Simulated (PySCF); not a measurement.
# What B97-2 and PBE0 cost for C2H8FGeOP

C2H8FGeOP (SMILES CC[O][GeH]([F])[PH2]) has 14 atoms, and is taken here as neutral and with spin multiplicity 1. An NMR calculation at the PBE0/pcSseg-1 level (173 basis functions) needed 29 s in PySCF, on 1 thread of an Arm Neoverse V1. Every run below took under a minute.

Neighbour distances include: Ge–P 2.32 Å, Ge–F 1.79 Å, Ge–O 1.75 Å, C–O 1.41 Å. NMR calculations, computed with PySCF 2.14.0 (with in-house routines). Settings: density fitting. Each run used 1 thread of an Arm Neoverse V1.
- B97-2 (6-31G, 92 functions): 8.8 s; mean C shielding 158.6 ppm, mean H shielding 30.26 ppm, HOMO–LUMO gap 6.85 eV
- PBE0 (pcSseg-1, 173 functions; also field gradients and fields on a grid): 29 s; mean C shielding 142.0 ppm, mean H shielding 28.94 ppm, HOMO–LUMO gap 7.41 eV

No cost ratio is given, since the runs differ in settings.

Times are wall-clock times, each measured once on a host shared with other jobs, which makes it rough. Results belong to these settings; their convergence is not shown here.
